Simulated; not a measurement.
# How long does r²SCAN take for CaZn3S4?

The system is a crystal of composition CaZn3S4. A run at the r²SCAN level (8 atoms, 6×6×6 k mesh) took 13 s, on 2 threads of an Arm Neoverse V1. Every run below took under a minute.

Cell: 8 atoms, space group Pm-3m, edges of 5.255 Å, angles of 90°, 18.14 Å³ per atom. Single points with forces, stress and bands on a path, computed with an electronic-structure code. Settings: a 6×6×6 k mesh; no spin polarisation. Each one ran with 2 threads of an Arm Neoverse V1.
- PBE (plane waves to 420 eV with PAW): 5.0 s; no gap, pressure 1.7 GPa
- r²SCAN (plane waves to 500 eV with PAW): 13 s; gap 0.15 eV, pressure 0.0 GPa

No cost ratio is given, since the runs differ in settings.

The r²SCAN run was launched with `dft run input.yaml --threads 2 --pin off --max-ram 3686MiB --backend cpu --events-out ev --progress --plain --runs-dir out`.

Each time is the wall time of a single run on a shared host, where other jobs can slow it. The times of the program are those of a development build of December 2026. Gaps are read on the k mesh, which can miss the band edges. Results belong to these settings; their convergence is not shown here.
